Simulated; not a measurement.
How long does r²SCAN take for OsRu3?

The system is a crystal of composition OsRu3. A relaxation of cell and atoms at the r²SCAN level (4 atoms, 6×6×4 k mesh) took 52 s, on 1 thread of an Arm Neoverse V1. Every run below took under a minute.

Starting cell: 4 atoms, space group P6/mmm, edges of 3.945, 3.945 and 4.163 Å, angles of 90°, 90° and 120°, 14.03 Å³ per atom. Relaxations of cell and atoms, run with an electronic-structure code. Settings: a 6×6×4 k mesh; no spin polarisation. Each one ran with 1 thread of an Arm Neoverse V1.

Method  Basis        Relaxed volume (Å³/atom)  Gap (eV)  Wall time
PBE     PAW, 420 eV  19.88                     none      26 s
r²SCAN  PAW, 500 eV  19.47                     none      52 s

No cost ratio is given, since the runs differ in settings.

The r²SCAN run was launched with:
    dft run input.yaml --threads 1 --pin off --max-ram 3072MiB --backend cpu --events-out ev --progress --plain --runs-dir out

Times are wall-clock times, each measured once on a host shared with other jobs, which makes it rough. The times of the program are those of a development build of December 2026. The results hold for the settings shown, and need not be converged.
